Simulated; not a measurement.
# WH8O at 2 levels of theory: results, times and hardware

WH8O has 10 atoms, and is taken here as neutral and with spin multiplicity 1. A geometry optimisation at the B3LYP-D4/def2-SVP level (86 basis functions) needed 31 s, on 1 thread of an Intel Xeon 6975P-C (Granite Rapids). Every run below took under a minute.

Neighbour distances at the start: W–O 1.94 Å, W–H 1.67 to 1.72 Å, O–H 0.97 Å, H–H 0.72 Å. No bond of normal length joins WH6O and H2, which come within 2.22 Å. Geometry optimisation, run with an electronic-structure code. Settings: def2-SVP (86 functions); core potential. B3LYP-D4 took 31 s on 1 thread of an Intel Xeon 6975P-C (Granite Rapids). Result: energy −147.01630 hartree, dipole 2.12 D.

Neighbour distances at the start: W–O 1.92 Å, W–H 1.67 to 1.72 Å, O–H 0.97 Å, H–H 0.71 Å. No bond of normal length joins WH6O and H2, which come within 2.22 Å. Geometry optimisation, run with an electronic-structure code. Settings: def2-TZVP (119 functions); core potential. PBE-D4 took 26 s on 4 threads of an Arm Neoverse V1. Result: energy −147.04341 hartree, dipole 2.00 D.

The B3LYP-D4/def2-SVP run was launched with `dft run input.yaml --threads 1 --pin off --max-ram 2048MiB --backend cpu --events-out ev --progress --plain --runs-dir out`.

Each time is the wall time of a single run on a host shared with other jobs, which makes it rough. The program was a development build of December 2026, and later builds may differ in speed. Unless noted, its times include a search for a lower state from other starts. The results hold for the settings shown, and need not be converged.
